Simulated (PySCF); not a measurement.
# What PBE and B3LYP cost for Ge2H5OBr

Ge2H5OBr (SMILES [GeH3][O][GeH2][Br]) has 9 atoms, and is taken here as neutral and with spin multiplicity 1. An NMR calculation at the B3LYP/pcSseg-2 level (295 basis functions) took 70 s in PySCF, on 1 thread of an Arm Neoverse V1. Every run below took under five minutes.

Neighbour distances: Ge–Br 2.32 Å, Ge–O 1.76 to 1.79 Å, Ge–H 1.53 to 1.54 Å. NMR calculations, computed with PySCF 2.14.0 (with in-house routines). Settings: pcSseg-2 (295 functions); density fitting.
- OPBE: 83 s on 1 thread of an Arm Neoverse V1; mean H shielding 25.55 ppm, HOMO–LUMO gap 5.79 eV
- PBE: 88 s on 1 thread of an Arm Neoverse V1; mean H shielding 25.34 ppm, HOMO–LUMO gap 5.57 eV
- B3LYP: 70 s on 1 thread of an Arm Neoverse V1; mean H shielding 25.80 ppm, HOMO–LUMO gap 7.26 eV
- PBE0: 32 s on 1 thread of an AMD EPYC 9R45 (Zen 5); mean H shielding 25.68 ppm, HOMO–LUMO gap 7.79 eV

On like hardware and at like settings, B3LYP took about 0.80 times as long as PBE. A ratio under one can come from fewer iterations or a quieter host. No ratio to PBE is drawn for PBE0, since the runs differ in hardware.

Times are wall-clock times, each measured once on a host shared with other jobs, which makes it rough. The results hold for the settings shown, and need not be converged.
